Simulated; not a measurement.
# C5H7F2NO: results and run times by method

C5H7F2NO (SMILES O=C1CC(C(F)F)CN1) has 16 atoms, and is taken here as neutral and with spin multiplicity 3, which need not be its ground state. A run at the PBE0/def2-SVPD level (245 basis functions) took 31 s, on 4 threads of an Arm Neoverse V1. Every run below took under a minute.

Neighbour distances include: C–F 1.37 Å, C–O 1.22 Å, C–N 1.38 to 1.45 Å, C–C 1.52 to 1.55 Å. Single point, run with an electronic-structure code. Settings: def2-SVPD (245 functions); unrestricted. PBE0 took 31 s on 4 threads of an Arm Neoverse V1. Result: energy −523.33940 hartree.

Another geometry was used too. Neighbour distances include: C–F 1.35 to 1.36 Å, C–O 1.20 Å, C–N 1.35 to 1.44 Å, C–C 1.52 to 1.54 Å. Single point, run with an electronic-structure code. Settings: def2-SVP (161 functions); unrestricted; no search from other starts. r²SCAN-D4 took 11 s on 2 threads of an Arm Neoverse V2. Result: energy −523.58266 hartree.

The PBE0/def2-SVPD run was launched with `dft run input.yaml --threads 4 --pin off --max-ram 7830MiB --events-out events.jsonl --progress --plain --runs-dir runs`.

Times are wall-clock times, each measured once on a host shared with other jobs, which makes it rough. The times of the program are those of a development build of December 2026. Unless noted, its times include a search for a lower state from other starts. The results hold for the settings shown, and need not be converged.
